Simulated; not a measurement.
The cost of calculations on CsTlCl3

The system is a crystal of composition CsTlCl3. A relaxation of cell and atoms at the r²SCAN level (5 atoms, 8×8×8 k mesh) finished in 1.8 min, on 1 thread of a virtual AMD Turin (Zen 5). Every run below took under five minutes.

Starting cell: 5 atoms, space group Pm-3m, edges of 5.538 Å, angles of 90°, 33.97 Å³ per atom. Relaxations of cell and atoms, computed with an electronic-structure code. Settings: an 8×8×8 k mesh; no spin polarisation.

Method  Basis        Relaxed volume (Å³/atom)  Gap (eV)  Wall time  Hardware                             Notes
PBE     PAW, 420 eV  35.02                     none      44 s       1 thread, Arm Neoverse V1            also fields on a grid
r²SCAN  PAW, 500 eV  33.53                     none      1.8 min    1 thread, virtual AMD Turin (Zen 5)

No ratio is drawn from the two times, since the runs differ in hardware and settings.

The r²SCAN run was launched with:
    dft run input.yaml --threads 1 --pin off --max-ram 3072MiB --backend cpu --events-out ev --progress --plain --runs-dir out

Each time is the wall time of a single run on a host shared with other jobs, which makes it rough. The times of the program are those of a development build of December 2026. Results belong to these settings; their convergence is not shown here.
